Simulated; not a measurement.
# Timings for C2H9BSi2: BLYP, CCSD(T) and more

C2H9BSi2 (SMILES CBC1[SiH2][SiH2]1) has 14 atoms, and is taken here as neutral and with spin multiplicity 1. A run at the CCSD(T)/def2-TZVPP level (303 basis functions) finished in 12 min, on 4 threads of an Arm Neoverse V2.

Neighbour distances include: Si–Si 2.23 Å, Si–C 1.90 to 1.93 Å, B–C 1.52 to 1.56 Å, Si–H 1.48 Å. Single points, computed with an electronic-structure code. Hardware for each run: 4 threads of an Arm Neoverse V2.

| Method | Basis | Energy (hartree) | Correlation energy (hartree) | HOMO–LUMO gap (eV) | Dipole (D) | Wall time | Notes |
| --- | --- | --- | --- | --- | --- | --- | --- |
| BLYP-D4 | def2-TZVPP (303 functions) | −685.43147 | – | 4.40 | – | 2.8 s |  |
| revPBE-D4 | def2-TZVPP (303 functions) | −685.36690 | – | 4.43 | – | 2.6 s |  |
| B97M-V | def2-TZVPP (303 functions) | −685.35906 | – | 4.88 | – | 12 s |  |
| r²SCAN-D4 | def2-TZVPP (303 functions) | −685.36801 | – | 4.92 | 0.57 | 6.5 s | also forces |
| HSE06-D4 | def2-TZVPP (303 functions) | −685.09355 | – | 5.56 | – | 4.4 s |  |
| PBE0-D4 | def2-TZVPP (303 functions) | −685.11490 | – | 6.34 | – | 3.9 s |  |
| ωB97X-V | def2-TZVPP (303 functions) | −685.36800 | – | 10.61 | – | 11 s |  |
| B2PLYP | def2-TZVPP (303 functions) | −685.13284 | – | – | – | 7.5 s | 13 frozen orbitals |
| MP2 | def2-QZVPP (581 functions) | −684.30957 | −0.74063 | – | – | 33 s | 13 frozen orbitals |
| RPA@PBE | def2-TZVPP (303 functions) | −684.74213 | −1.25660 | – | – | 7.0 s | 13 frozen orbitals |
| CCSD(T) | def2-TZVPP (303 functions) | −684.33910 | −0.79262 | – | – | 12 min | 13 frozen orbitals |

At the same numerical settings on the same kind of machine, B2PLYP/def2-TZVPP took about 2.7 times as long as BLYP-D4/def2-TZVPP, RPA@PBE/def2-TZVPP about 2.5 times and CCSD(T)/def2-TZVPP about 260 times. No ratio to BLYP-D4/def2-TZVPP is drawn for r²SCAN-D4/def2-TZVPP or MP2/def2-QZVPP, since the runs differ in settings.

Each time is the wall time of a single run on a host shared with other jobs, which makes it rough. The program was a development build of December 2026, and later builds may differ in speed. Unless noted, its times include a search for a lower state from other starts. The results hold for the settings shown, and need not be converged.
